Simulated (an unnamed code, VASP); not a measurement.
Zn15O16 at 4 levels of theory: results, times and hardware

The system is a supercell of composition Zn15O16 with a charge of −2 per cell. A run at the HSE06 level (31 atoms, 1×1×1 shifted k mesh) finished in 8.8 s in the unnamed code, on one NVIDIA H100 GPU and 2 threads of an AMD EPYC 7R13 (Zen 3), building on an earlier run.

Cell: 31 atoms, edges of 6.560, 6.560 and 10.588 Å, angles of 90°, 90° and 120°, 12.73 Å³ per atom. Single points with forces, computed with the unnamed code. Settings: a 1×1×1 shifted k mesh; no spin polarisation. Hardware for each run: one NVIDIA H100 GPU and 2 threads of an AMD EPYC 7R13 (Zen 3).

Method  Basis                         Gap (eV)  Largest force (eV/Å)  Wall time  Notes
LDA     PAW (an earlier set), 420 eV  2.50      0.516                 3.1 s
PBE     PAW (an earlier set), 550 eV  2.59      0.025                 5.8 s
r²SCAN  PAW (an earlier set), 500 eV  3.02      0.316                 6.6 s
HSE06   PAW (an earlier set), 420 eV  4.31      0.367                 8.8 s      started from an earlier run; also populations and analysis of states

No ratio to PBE is drawn for r²SCAN or HSE06, since the runs differ in settings. From LDA to HSE06 the gap goes from 2.50 to 4.31 eV. At one k point in this cell, the results of HSE06 may be off.

The cell is the same as above. Single points with forces and stress, computed with VASP 6.6.1. Settings: a 1×1×1 shifted k mesh; no spin polarisation; symmetry off.

Method  Basis                Largest force (eV/Å)  Hardware                      Notes
PBE     PAW (O, Zn), 520 eV  0.085                 1 MPI rank, AMD EPYC (Zen 5)
r²SCAN  PAW (O, Zn), 580 eV  0.244                 1 MPI rank, AMD EPYC (Zen 5)  also fields on a grid
HSE06   PAW (O, Zn), 520 eV  0.266                 1 MPI rank, Intel Xeon        PRECFOCK = Fast

r²SCAN and HSE06 include a first step with PBE.

Each step of the HSE06 (VASP) run was launched with:
    mpirun -np 1 vasp_std > vasp.out

Each time is the wall time of a single run on a shared host, where other jobs can slow it. Other jobs may have used the GPU too. The times of the unnamed code are those of a development build of December 2026. Gaps lie between the cell's highest filled and lowest empty level on the k mesh. The 1×1×1 mesh is coarse, and a denser one would cost more. Results belong to these settings; their convergence is not shown here.
